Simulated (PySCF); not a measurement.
# What CAM-B3LYP and PBE0 cost for C8H11BO

C8H11BO (SMILES CCCC#CC#CBOC) has 21 atoms, and is taken here as neutral and with spin multiplicity 1. An NMR calculation at the PBE0/pcSseg-1 level (225 basis functions) took 55 s in PySCF, on 1 thread of an Arm Neoverse V1.

Neighbour distances include: C–O 1.40 Å, B–O 1.34 Å, C–C 1.22 to 1.53 Å, B–C 1.52 Å. NMR calculations, run with PySCF 2.14.0 (with in-house routines). Settings: pcSseg-1 (225 functions); density fitting. Each run used 1 thread of an Arm Neoverse V1.
- CAM-B3LYP: 56 s; mean C shielding 122.4 ppm, mean H shielding 28.92 ppm, HOMO–LUMO gap 7.68 eV
- PBE0 (also field gradients and fields on a grid): 55 s; mean C shielding 124.5 ppm, mean H shielding 28.84 ppm, HOMO–LUMO gap 5.39 eV

No cost ratio is given, since the runs differ in settings.

Times are wall-clock times, each measured once on a host shared with other jobs, which makes it rough. The results hold for the settings shown, and need not be converged.
